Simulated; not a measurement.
How long does G₀W₀@PBE take for SnSi?

The system is a crystal of composition SnSi. A run at the G₀W₀@PBE level (4 atoms, 6×6×2 k mesh) finished in 7.3 min, on 2 threads of an Arm Neoverse V1. Every run below took under ten minutes.

Cell: 4 atoms, space group P6_3mc, edges of 4.241, 4.241 and 6.988 Å, angles of 90°, 90° and 120°, 27.21 Å³ per atom. Single points, computed with an electronic-structure code. Settings: no spin polarisation.

Method    Basis        k mesh   Gap (eV)  Pressure (GPa)  Largest force (eV/Å)  Wall time  Hardware                    Notes
PBE       PAW, 420 eV  12×12×4  0.17      1.5             0.001                 14 s       2 threads, Arm Neoverse V1  also forces, stress, bands on a path and fields on a grid
r²SCAN    PAW, 500 eV  6×6×4    0.43      0.0             0.001                 6.9 s      2 threads, Arm Neoverse V1  also forces and stress
HSE06     PAW, 420 eV  6×6×2    0.70      −0.3            0.013                 39 s       4 threads, Arm Neoverse V2  also forces, stress and bands on a path
HSE06     PAW, 420 eV  6×6×4    0.70      −0.3            0.009                 2.8 min    2 threads, Arm Neoverse V1  also forces, stress and bands on a path
PBE0      PAW, 420 eV  6×6×4    1.31      −0.5            0.007                 2.7 min    2 threads, Arm Neoverse V1  also forces, stress and bands on a path
G₀W₀@PBE  PAW, 420 eV  6×6×2    0.53      –               –                     7.3 min    2 threads, Arm Neoverse V1  324 empty bands; screening to 120 eV; contour deformation

No ratio to PBE is drawn for the higher levels, since the runs differ in hardware or settings. The 0.53 eV of G₀W₀@PBE is a quasiparticle gap; its starting point has 0.17 eV.

Starting cell: 4 atoms, space group P6_3mc, edges of 4.279, 4.279 and 7.039 Å, angles of 90°, 90° and 120°, 27.91 Å³ per atom. Relaxations of cell and atoms, run with an electronic-structure code. Settings: a 6×6×4 k mesh; no spin polarisation. Hardware for each run: 2 threads of an Arm Neoverse V1.

Method  Basis        Relaxed volume (Å³/atom)  Gap (eV)  Wall time
PBEsol  PAW, 420 eV  26.92                     0.10      12 s
r²SCAN  PAW, 500 eV  27.21                     0.43      30 s

No cost ratio is given, since the runs differ in settings.

The G₀W₀@PBE run was launched with:
    dft run input.yaml --threads 2 --pin off --max-ram 2211MiB --backend cpu --events-out ev --progress --plain --runs-dir out

Times are wall-clock times, each measured once on a shared host, where other jobs can slow it. The program was a development build of December 2026, and later builds may differ in speed. Gaps are read on the k mesh, which can miss the band edges. Results belong to these settings; their convergence is not shown here.
